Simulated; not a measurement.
# The cost of calculations on C5H5NOSi

C5H5NOSi (SMILES N#CC1=C(O)[SiH2]C=C1) has 13 atoms, and is taken here as neutral and with spin multiplicity 1. A run at the r²SCAN-D4/def2-SVP level (141 basis functions) finished in 1.9 s, on 2 threads of an Intel Xeon 6975P-C (Granite Rapids). Every run below took under ten seconds.

Neighbour distances include: Si–C 1.88 to 1.91 Å, C–O 1.34 Å, C–N 1.15 Å, C–C 1.34 to 1.46 Å. Single points, computed with an electronic-structure code. Hardware for each run: 2 threads of an Intel Xeon 6975P-C (Granite Rapids).

| Method | Basis | Energy (hartree) | HOMO–LUMO gap (eV) | Wall time | Notes |
| --- | --- | --- | --- | --- | --- |
| r²SCAN-D4 | def2-SVP (141 functions) | −612.41483 | 3.04 | 1.9 s | no search from other starts |
| HF | STO-3G (49 functions) | −603.05881 | – | 0.30 s |  |

No cost ratio is given, since the runs differ in settings.

The r²SCAN-D4/def2-SVP run was launched with `dft run input.yaml --threads 2 --pin off --max-ram 5220MiB --events-out events.jsonl --progress --plain --runs-dir runs`.

Each time is the wall time of a single run on a host shared with other jobs, which makes it rough. The program was a development build of December 2026, and later builds may differ in speed. Unless noted, its times include a search for a lower state from other starts. Results belong to these settings; their convergence is not shown here.
